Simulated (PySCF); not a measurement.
# CH9PSi2: results and run times by method

CH9PSi2 (SMILES C[SiH2][SiH2]P) has 13 atoms, and is taken here as neutral and with spin multiplicity 1. A TDDFT calculation at the PBE0/def2-SVPD level (164 basis functions) needed 11 s in PySCF, on 1 thread of an Arm Neoverse V2. Every run below took under a minute.

Neighbour distances include: Si–P 2.24 Å, Si–Si 2.33 Å, Si–C 1.90 Å, P–H 1.38 Å. TDDFT calculations with polarisability, run with PySCF 2.14.0 (with in-house routines). Settings: density fitting. Each one ran with 1 thread of an Arm Neoverse V2.

| Method | Basis | Lowest singlet excitation (eV) | HOMO–LUMO gap (eV) | Wall time | Notes |
| --- | --- | --- | --- | --- | --- |
| PW91 | def2-SVP (113 functions) | 5.54 | 5.34 | 7.6 s | 1 singlet and 5 triplets; Tamm–Dancoff |
| PBE0 | def2-SVPD (164 functions) | 5.94 | 7.02 | 11 s | 6 singlets and 2 triplets |

No ratio is drawn from the two times, since the runs differ in settings.

Each time is the wall time of a single run on a host shared with other jobs, which makes it rough. The results hold for the settings shown, and need not be converged.
